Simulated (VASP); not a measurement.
# Timings for NH5F2: PBE and r²SCAN

The system is a periodic cell of composition NH5F2. A run at the r²SCAN level (32 atoms, 3×6×3 k mesh) finished in 15 min in VASP, with 1 MPI rank on an AMD EPYC 9R45 (Zen 5).

Cell: 32 atoms, space group Pmna, edges of 8.408, 3.670 and 8.163 Å, angles of 90°, 7.87 Å³ per atom. Single points with forces and stress, run with VASP 6.6.1. Settings: a 3×6×3 k mesh; no spin polarisation.

| Method | Basis | Gap (eV) | Pressure (GPa) | Largest force (eV/Å) | Wall time | Hardware | Notes |
| --- | --- | --- | --- | --- | --- | --- | --- |
| PBE | PAW (F, H, N), 600 eV | 6.98 | 0.5 | 0.069 | 63 s | 1 × NVIDIA H100 + 1 MPI rank, AMD EPYC 7R13 (Zen 3) |  |
| r²SCAN | PAW (F, H, N), 520 eV | 7.62 | −2.5 | 0.282 | 15 min | 1 MPI rank, AMD EPYC 9R45 (Zen 5) | also field gradients |

No ratio is drawn from the two times, since the runs differ in hardware and settings. The time of r²SCAN includes a first step with PBE, which took 3.6 min. A busy host probably lengthened the run of PBE.

Each step of the r²SCAN run was launched with `mpirun -np 1 vasp_std > vasp.out`.

Each time is the wall time of a single run on a host shared with other jobs, which makes it rough. Other jobs may have used the GPU too. Gaps are read on the k mesh, which can miss the band edges. Results belong to these settings; their convergence is not shown here.
